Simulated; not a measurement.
# The cost of calculations on B10P10

B10P10 has 20 atoms, and is taken here as neutral and with spin multiplicity 1. A run at the CCSD(T)/def2-SVP level (320 basis functions) needed 19 s, on one NVIDIA H100 GPU and 2 threads of an AMD EPYC 7R13 (Zen 3), building on an earlier run. Every run below took under a minute.

Neighbour distances: P–P 2.30 to 2.44 Å, B–P 1.84 to 2.28 Å, B–B 1.65 to 2.02 Å. Single points, computed with an electronic-structure code. Settings: no search from other starts. Hardware for each run: one NVIDIA H100 GPU and 2 threads of an AMD EPYC 7R13 (Zen 3).

| Method | Basis | Energy (hartree) | Correlation energy (hartree) | HOMO–LUMO gap (eV) | Dipole (D) | Wall time | Notes |
| --- | --- | --- | --- | --- | --- | --- | --- |
| PBE-D4 | def2-SVP (320 functions) | −3659.05817 | – | 1.03 | – | 2.3 s | started from an earlier run |
| r²SCAN-D4 | def2-TZVP (680 functions) | −3661.91739 | – | 1.14 | 1.86 | 6.0 s | density fitting; started from an earlier run; also forces |
| HF | STO-3G (140 functions) | −3612.81814 | – | 7.10 | – | 1.4 s |  |
| B3LYP-D4 | def2-TZVP (680 functions) | −3662.50003 | – | 2.06 | – | 3.2 s | density fitting; started from an earlier run |
| PBE0-D4 | def2-SVP (320 functions) | −3659.34675 | – | 2.32 | – | 2.5 s | started from an earlier run |
| RPA@PBE | def2-SVP (320 functions) | −3655.90887 | −3.30803 | – | – | 4.0 s | 60 frozen orbitals; started from an earlier run |
| CCSD(T) | def2-SVP (320 functions) | −3655.10488 | −2.31946 | – | – | 19 s | 60 frozen orbitals; started from an earlier run |

No ratio to PBE-D4/def2-SVP is drawn for the higher levels, because of different settings or a start from an earlier run.

The CCSD(T)/def2-SVP run was launched with `dft run in.yaml --threads 2 --pin off --events-out ev --progress --plain --max-ram 22528MiB --backend cuda --devices 0, --max-vram 18GiB`.

Each time is the wall time of a single run on a shared host, where other jobs can slow it. Other jobs may have used the GPU too. The times of the program are those of a development build of December 2026. Results belong to these settings; their convergence is not shown here.
